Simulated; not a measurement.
# What HF and r²SCAN cost for C2H5GaGe

C2H5GaGe has 9 atoms, and is taken here as neutral and with spin multiplicity 1. A run at the r²SCAN-D4/def2-SVP level (117 basis functions) took 2.1 s, on 2 threads of an Intel Xeon Platinum 8375C (Ice Lake). Every run below took under ten seconds.

Neighbour distances include: Ga–Ge 2.48 Å, Ge–C 2.20 Å, Ga–C 2.08 Å, C–C 1.40 Å. Single points, run with an electronic-structure code. Each run used 2 threads of an Intel Xeon Platinum 8375C (Ice Lake).
- r²SCAN-D4 (def2-SVP, 117 functions; no search from other starts): 2.1 s; energy −4080.37347 hartree, HOMO–LUMO gap 3.19 eV
- HF (STO-3G, 51 functions): 1.1 s; energy −4030.20809 hartree

No ratio is drawn from the two times, since the runs differ in settings.

The r²SCAN-D4/def2-SVP run was launched with `dft run input.yaml --threads 2 --pin off --max-ram 4350MiB --events-out events.jsonl --progress --plain --runs-dir runs`.

Times are wall-clock times, each measured once on a host shared with other jobs, which makes it rough. The program was a development build of December 2026, and later builds may differ in speed. Unless noted, its times include a search for a lower state from other starts. The results hold for the settings shown, and need not be converged.
